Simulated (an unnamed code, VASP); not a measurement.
# How long does HSE06 take for KGeCl3?

The system is a crystal of composition KGeCl3. A run at the HSE06 level (10 atoms, 2×2×2 k mesh) took 6.1 min in VASP, with 4 MPI ranks on an AMD EPYC 9R14 (Zen 4).

Starting cell: 10 atoms, space group P2_1/m, edges of 7.827, 6.801 and 5.683 Å, angles of 90°, 106.3° and 90°, 29.03 Å³ per atom. Relaxation of cell and atoms, run with the unnamed code. Further output: DOS, Bader charges, populations and fields on a grid. Settings: plane waves to 420 eV with PAW; a 4×4×4 k mesh; no spin polarisation; started from an earlier run. PBE result: relaxed volume 31.97 Å³/atom, gap 3.60 eV.

The cell is the same as at the start above. Single point with forces, stress and fields on a grid, run with VASP 6.6.1. Settings: plane waves to 410 eV with PAW (Cl, Ge_d, K_sv); a 2×2×2 k mesh; no spin polarisation. HSE06 (PRECFOCK = Fast) took 6.1 min with 4 MPI ranks on an AMD EPYC 9R14 (Zen 4). Result: gap 4.68 eV, pressure 1.9 GPa, largest force 0.771 eV/Å.

The forces show that the atoms are well away from equilibrium. The time of HSE06 includes a first step with PBE, which took 27 s.

Each step of the HSE06 run was launched with `mpirun -np 4 vasp_std > vasp.out`.

Times are wall-clock times, each measured once on a shared host, where other jobs can slow it. Gaps are read on the k mesh, which can miss the band edges. The results hold for the settings shown, and need not be converged.
